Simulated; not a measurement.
# CH2F2Si2 at 3 levels of theory: results, times and hardware

CH2F2Si2 has 7 atoms, and is taken here as neutral and with spin multiplicity 1. A run at the CCSD(T)/def2-SVP level (88 basis functions) took 3.6 s, on 1 thread of an AMD EPYC 9R45 (Zen 5). Every run below took under ten seconds.

Neighbour distances: Si–F 1.67 Å, Si–C 1.90 Å, C–H 1.11 Å. Single points, run with an electronic-structure code. Each one ran with 1 thread of an AMD EPYC 9R45 (Zen 5).

| Method | Basis | Energy (hartree) | Correlation energy (hartree) | Wall time | Notes |
| --- | --- | --- | --- | --- | --- |
| MP2 | def2-TZVPP (205 functions) | −816.80959 | −0.86714 | 3.6 s | 13 frozen orbitals |
| CCSD(T) | def2-SVP (88 functions) | −816.15662 | −0.72196 | 3.6 s | 13 frozen orbitals |

No cost ratio is given, since the runs differ in settings.

Another geometry was used too. Neighbour distances: Si–F 1.66 Å, Si–C 1.91 Å, C–H 1.09 Å. Single point, run with an electronic-structure code. Settings: def2-SVP (88 functions); no search from other starts. r²SCAN-D4 took 0.94 s on 1 thread of an AMD EPYC 9R45 (Zen 5). Result: energy −817.47749 hartree, HOMO–LUMO gap 2.22 eV.

The CCSD(T)/def2-SVP run was launched with `dft run input.yaml --threads 1 --pin off --max-ram 2610MiB --events-out events.jsonl --progress --plain --runs-dir runs`.

Times are wall-clock times, each measured once on a shared host, where other jobs can slow it. The times of the program are those of a development build of December 2026. Unless noted, its times include a search for a lower state from other starts. The results hold for the settings shown, and need not be converged.
